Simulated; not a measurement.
How long does r²SCAN take for Ti2VIr?

The system is a crystal of composition Ti2VIr. A relaxation of cell and atoms at the r²SCAN level (4 atoms, 14×14×14 k mesh) took 5.4 min, on 1 thread of an Arm Neoverse V1. Every run below took under ten minutes.

Starting cell: 4 atoms, space group Fm-3m, edges of 4.396 Å, angles of 60°, 15.02 Å³ per atom. Relaxations of cell and atoms, run with an electronic-structure code. Further output: populations. Settings: a 14×14×14 k mesh; spin-polarised.

Method  Basis        Relaxed volume (Å³/atom)  Gap (eV)  Net moment (μB)  Wall time  Hardware
PBE     PAW, 420 eV  15.04                     none      1.72             3.2 min    1 thread, Arm Neoverse N1
r²SCAN  PAW, 500 eV  14.99                     none      1.89             5.4 min    1 thread, Arm Neoverse V1

No ratio is drawn from the two times, since the runs differ in hardware and settings.

The r²SCAN run was launched with:
    dft run input.yaml --threads 1 --pin off --max-ram 2560MiB --backend cpu --events-out ev --progress --plain --runs-dir out

Each time is the wall time of a single run on a host shared with other jobs, which makes it rough. The program was a development build of December 2026, and later builds may differ in speed. With spin, its times can include a search for a lower state. Some runs may not have reached the lowest state. Results belong to these settings; their convergence is not shown here.
